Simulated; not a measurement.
# Al9As9: results and run times by method

The system is a supercell of composition Al9As9. A run at the HSE06 level (18 atoms, 6×6×1 k mesh) took 20 s, on one NVIDIA H100 GPU and 2 threads of an AMD EPYC 7R13 (Zen 3). Every run below took under a minute.

Cell: 18 atoms, edges of 4.050, 4.050 and 29.762 Å, angles of 90°, 90° and 120°, 23.49 Å³ per atom. Single points, run with an electronic-structure code. Settings: plane waves to 420 eV with PAW (an earlier set); no spin polarisation. Hardware for each run: one NVIDIA H100 GPU and 2 threads of an AMD EPYC 7R13 (Zen 3).
- PBE-D3(BJ) (9×9×1 mesh; also forces): 5.1 s; gap 1.58 eV
- HSE06 (6×6×1 mesh): 20 s; gap 2.13 eV

No ratio is drawn from the two times, since the runs differ in settings.

Times are wall-clock times, each measured once on a shared host, where other jobs can slow it. Other jobs may have used the GPU too. The program was a development build of December 2026, and later builds may differ in speed. Gaps lie between the cell's highest filled and lowest empty level on the k mesh. The results hold for the settings shown, and need not be converged.
